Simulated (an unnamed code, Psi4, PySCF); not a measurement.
The cost of calculations on SiHF3

SiHF3 (SMILES F[SiH](F)F) has 5 atoms, and is taken here as neutral and with spin multiplicity 1. A run at the CCSD(T)/def2-QZVPP level (271 basis functions) took 3.5 s in the unnamed code, on one NVIDIA H100 GPU and 4 threads of an AMD EPYC 7R13 (Zen 3).

Neighbour distances: Si–F 1.57 Å, Si–H 1.46 Å. The geometry need not be a minimum. Single points, run with the unnamed code.

Method         Basis                       Energy (hartree)  Correlation energy (hartree)  HOMO–LUMO gap (eV)  Dipole (D)  Wall time  Hardware                                            Notes
BLYP-D4        def2-TZVPP (149 functions)  −589.96026        –                             –                   –           0.60 s     4 threads, Arm Neoverse V2
PBE-D4         def2-TZVPP (149 functions)  −589.54078        –                             –                   –           0.55 s     4 threads, Arm Neoverse V2
B97M-V         def2-TZVPP (149 functions)  −589.79457        –                             –                   –           2.4 s      4 threads, Arm Neoverse V2
r²SCAN-D4      def2-TZVPP (149 functions)  −589.83233        –                             –                   –           1.4 s      4 threads, Arm Neoverse V2
HF             cc-pVTZ (138 functions)     −588.17586        –                             19.81               1.47        18 s       1 thread, Arm Neoverse N1                           also forces
B3LYP-D4       def2-TZVPP (149 functions)  −590.00312        –                             –                   –           0.85 s     4 threads, Arm Neoverse V2
PBE0-D4        def2-TZVPP (149 functions)  −589.56944        –                             12.25               –           0.75 s     4 threads, Arm Neoverse V2
ωB97M-V        def2-TZVPP (149 functions)  −589.89061        –                             –                   –           2.5 s      4 threads, Arm Neoverse V2
B2PLYP         def2-TZVPP (149 functions)  −589.70942        –                             –                   –           1.4 s      4 threads, Arm Neoverse V2                          8 frozen orbitals
MP2            def2-QZVPP (271 functions)  −589.17114        −0.94638                      –                   –           3.4 s      4 threads, Arm Neoverse V2                          8 frozen orbitals
RPA@PBE        def2-TZVPP (149 functions)  −589.44741        −1.30149                      –                   –           1.2 s      4 threads, Arm Neoverse V2                          8 frozen orbitals
MRCISD+Q(8,8)  def2-mTZVP (82 functions)   −588.84350        –                             –                   –           86 s       1 thread, Arm Neoverse V1
CCSD(T)        def2-TZVPP (149 functions)  −589.09412        −0.89412                      –                   –           5.5 s      4 threads, Arm Neoverse V2                          8 frozen orbitals
CCSD(T)        def2-QZVPP (271 functions)  −589.20061        −0.97585                      –                   –           3.5 s      1 × NVIDIA H100 + 4 threads, AMD EPYC 7R13 (Zen 3)  8 frozen orbitals

On like hardware and at like settings, B2PLYP/def2-TZVPP took about 0.57 times as long as B97M-V/def2-TZVPP, RPA@PBE/def2-TZVPP about 0.53 times and CCSD(T)/def2-TZVPP about 2.3 times. A ratio under one can come from fewer iterations or a quieter host. No ratio to B97M-V/def2-TZVPP is drawn for some of the others, because of different hardware or settings or a very short run. MP2/def2-QZVPP gives 97 % of the correlation energy of CCSD(T)/def2-QZVPP.

Another geometry was used too. Neighbour distances: Si–F 1.58 Å. No bond of normal length joins SiF3 and H, which come within 2.57 Å. The geometry need not be a minimum. Single points, computed with PySCF 2.14.0. Settings: STO-3G (25 functions). Each run used 1 thread of an Arm Neoverse V2.

Method   Energy (hartree)  Correlation energy (hartree)  HOMO–LUMO gap (eV)  Dipole (D)  Notes
PBE      −581.35895        –                             2.71                1.04
r²SCAN   −581.71148        –                             2.96                0.87
B3LYP    −581.77436        –                             4.08                0.70
B2PLYP   −581.32087        –                             –                   –           8 frozen orbitals
MP2      −580.25319        −0.12450                      –                   –           8 frozen orbitals
CISD     −580.28968        −0.16099                      –                   –           8 frozen orbitals
CCSD(T)  −580.31433        −0.18564                      –                   –           8 frozen orbitals
CCSDT    −580.31503        −0.18634                      –                   –           8 frozen orbitals

CCSDT lies 0.70 millihartree below CCSD(T).

Neighbour distances: Si–F 1.57 Å, Si–H 1.46 Å. Single points, computed with Psi4 1.11.

Method   Basis                      Energy (hartree)  Correlation energy (hartree)  HOMO–LUMO gap (eV)  Dipole (D)  Hardware                                             Notes
PBE      def2-SVPD (101 functions)  −589.06585        –                             9.47                1.33        1 thread, Intel Xeon Platinum 8259CL (Cascade Lake)  also forces
r²SCAN   def2-SVPD (101 functions)  −589.35044        –                             10.65               1.35        1 thread, Intel Xeon Platinum 8259CL (Cascade Lake)  also forces
TPSSh    def2-TZVP (136 functions)  −589.97584        –                             11.16               1.24        1 thread, Intel Xeon 6975P-C (Granite Rapids)        also forces
B2PLYP   def2-SVPD (101 functions)  −589.17291        –                             –                   –           1 thread, Intel Xeon Platinum 8259CL (Cascade Lake)  8 frozen orbitals; density fitting for correlation
MP2      def2-TZVP (136 functions)  −589.05799        −0.85867                      –                   –           1 thread, AMD EPYC 7R43 (Zen 3)                      8 frozen orbitals; density fitting; density fitting for correlation
MP3      def2-SVPD (101 functions)  −588.38917        −0.67911                      –                   –           1 thread, Intel Xeon 6975P-C (Granite Rapids)        8 frozen orbitals
CCSD(T)  def2-SVPD (101 functions)  −588.41528        −0.70521                      –                   –           1 thread, Intel Xeon Platinum 8259CL (Cascade Lake)  8 frozen orbitals

No ratio to PBE/def2-SVPD is drawn for the higher levels, since the runs differ in hardware or settings.

Neighbour distances at the start: Si–F 1.61 Å, Si–H 1.48 Å. Geometry optimisations, computed with the unnamed code.

Method     Basis                       Energy (hartree)  Dipole (D)  Wall time  Hardware                                                 Notes
PBE-D4     def2-SVP (65 functions)     −589.03971        1.36        2.2 s      2 threads, Intel Xeon Platinum 8375C (Ice Lake)
r²SCAN-D4  def2-TZVPP (149 functions)  −589.83234        1.25        9.8 s      4 threads, Intel Xeon at 2.7 GHz
B3LYP-D4   def2-TZVPP (149 functions)  −590.00320        1.35        8.9 s      4 threads, Intel Xeon at 2.7 GHz
B2PLYP     def2-TZVPP (149 functions)  −589.70948        –           99 s       4 threads, Intel Xeon at 2.5 GHz (Skylake/Cascade Lake)  8 frozen orbitals

No ratio to PBE-D4/def2-SVP is drawn for r²SCAN-D4/def2-TZVPP, B3LYP-D4/def2-TZVPP or B2PLYP/def2-TZVPP, since the runs differ in hardware and settings.

The CCSD(T)/def2-QZVPP run was launched with:
    dft run in.yaml --threads 4 --pin off --events-out ev --progress --plain --max-ram 66560MiB --backend cuda --devices 0, --max-vram 37GiB

Each time is the wall time of a single run on a shared host, where other jobs can slow it. Other jobs may have used the GPU too. The unnamed code was a development build of December 2026, and later builds may differ in speed. Unless noted, its times include a search for a lower state from other starts. The results hold for the settings shown, and need not be converged.
